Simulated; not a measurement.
What PBE and CCSD(T) cost for Na3F3

Na3F3 has 6 atoms, and is taken here as neutral and with spin multiplicity 1. A run at the CCSD(T)/def2-SVP level (87 basis functions) finished in 5.5 s, on 4 threads of an Arm Neoverse V1, building on an earlier run.

Neighbour distances: Na–Na 3.45 Å, Na–F 2.02 Å. Single points, run with an electronic-structure code. Settings: no search from other starts. Each one ran with 4 threads of an Arm Neoverse V1.

Method     Basis                      Energy (hartree)  Correlation energy (hartree)  HOMO–LUMO gap (eV)  Wall time  Notes
LDA        def2-TZVP (189 functions)  −782.39130        –                             5.43                1.1 s      started from an earlier run
PBE-D4     def2-TZVP (189 functions)  −786.20163        –                             5.12                1.8 s      started from an earlier run
B97M-V     def2-TZVP (189 functions)  −786.59906        –                             5.76                8.0 s      started from an earlier run
r²SCAN-D4  def2-TZVP (189 functions)  −786.62365        –                             6.11                4.1 s      started from an earlier run; also forces
HF         6-31G (66 functions)       −784.08431        –                             13.53               0.30 s
HSE06-D4   def2-TZVP (189 functions)  −786.21200        –                             6.91                2.6 s      started from an earlier run
PBE0-D4    def2-TZVP (189 functions)  −786.23959        –                             7.61                2.6 s      started from an earlier run
ωB97M-V    def2-TZVP (189 functions)  −786.71853        –                             10.72               8.0 s      started from an earlier run
B2PLYP     def2-TZVP (189 functions)  −786.48028        –                             –                   4.3 s      6 frozen orbitals; started from an earlier run
MP2        def2-TZVP (189 functions)  −785.60084        −1.31361                      –                   2.2 s      6 frozen orbitals; started from an earlier run
RPA@PBE    def2-TZVP (189 functions)  −786.15905        −1.92513                      –                   4.5 s      6 frozen orbitals; started from an earlier run
CCSD(T)    def2-SVP (87 functions)    −784.36905        −0.62365                      –                   5.5 s      6 frozen orbitals; started from an earlier run

No ratio to PBE-D4/def2-TZVP is drawn for the higher levels, because of different settings or a start from an earlier run.

The CCSD(T)/def2-SVP run was launched with:
    dft run in.yaml --threads 4 --pin off --events-out ev --progress --plain --max-ram 3916MiB

Times are wall-clock times, each measured once on a shared host, where other jobs can slow it. The program was a development build of December 2026, and later builds may differ in speed. The results hold for the settings shown, and need not be converged.
